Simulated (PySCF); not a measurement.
What LDA and PBE0 cost for C4H9O

C4H9O (SMILES CCC(C)[O-]) has 14 atoms, and is taken here with a charge of −1 and with spin multiplicity 1. An NMR calculation at the PBE0/pcSseg-1 level (130 basis functions) needed 16 s in PySCF, on 1 thread of an Arm Neoverse V1.

Neighbour distances: C–O 1.30 Å, C–C 1.52 to 1.59 Å, C–H 1.09 to 1.16 Å. NMR calculations, computed with PySCF 2.14.0 (with in-house routines). Settings: density fitting. Hardware for each run: 1 thread of an Arm Neoverse V1.

Method  Basis                     Mean C shielding (ppm)  Mean H shielding (ppm)  HOMO–LUMO gap (eV)  Wall time  Notes
LDA     pcseg-1 (115 functions)   145.3                   29.91                   4.12                5.3 s      continuum solvent, chloroform
PBE0    pcSseg-1 (130 functions)  141.1                   30.46                   5.48                16 s       also field gradients and fields on a grid

No ratio is drawn from the two times, since the runs differ in settings.

Times are wall-clock times, each measured once on a shared host, where other jobs can slow it. Results belong to these settings; their convergence is not shown here.
